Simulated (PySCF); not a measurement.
# Timings for C4H9NO2Si: PBE0 and B3LYP

C4H9NO2Si (SMILES CO[SiH2]OCCC#N) has 17 atoms, and is taken here as neutral and with spin multiplicity 1. An NMR calculation at the B3LYP/pcSseg-1 level (188 basis functions) finished in 23 s in PySCF, on 1 thread of an Arm Neoverse V1. Every run below took under a minute.

Neighbour distances include: Si–O 1.65 to 1.67 Å, C–O 1.40 Å, C–N 1.16 Å, C–C 1.46 to 1.53 Å. NMR calculations, run with PySCF 2.14.0 (with in-house routines). Settings: pcSseg-1 (188 functions); density fitting. Hardware for each run: 1 thread of an Arm Neoverse V1.
- B3LYP: 23 s; mean C shielding 113.4 ppm, mean H shielding 27.70 ppm, HOMO–LUMO gap 8.50 eV
- PBE0 (also field gradients): 24 s; mean C shielding 118.8 ppm, mean H shielding 27.57 ppm, HOMO–LUMO gap 9.04 eV

No ratio is drawn from the two times, since the runs differ in settings.

Each time is the wall time of a single run on a host shared with other jobs, which makes it rough. Results belong to these settings; their convergence is not shown here.
